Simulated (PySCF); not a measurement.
What ωB97X and PBE0 cost for C2H3GaP

C2H3GaP (SMILES C#CP.[Ga+]) has 7 atoms, and is taken here with a charge of +1 and with spin multiplicity 1. An NMR calculation at the PBE0/pcSseg-1 level (114 basis functions) finished in 10 s in PySCF, on 1 thread of an Arm Neoverse N1. Every run below took under a minute.

Neighbour distances: C–P 1.76 Å, C–C 1.22 Å, P–H 1.42 Å, C–H 1.08 Å. No bond of normal length joins C2H3P and Ga, which come within 2.67 Å. NMR calculation, computed with PySCF 2.14.0 (with in-house routines). Settings: pcSseg-1 (114 functions); density fitting. PBE0 took 10 s on 1 thread of an Arm Neoverse N1. Result: mean C shielding 70.6 ppm, mean H shielding 25.99 ppm, HOMO–LUMO gap 5.99 eV.

The geometry is the same as above. Single point, run with PySCF 2.14.0 (with in-house routines). Settings: def2-TZVP (165 functions); density fitting. ωB97X-D3(BJ) took 10 s on 1 thread of an Arm Neoverse N1. Result: energy −2343.96130 hartree, HOMO–LUMO gap 10.08 eV.

Each time is the wall time of a single run on a shared host, where other jobs can slow it. The results hold for the settings shown, and need not be converged.
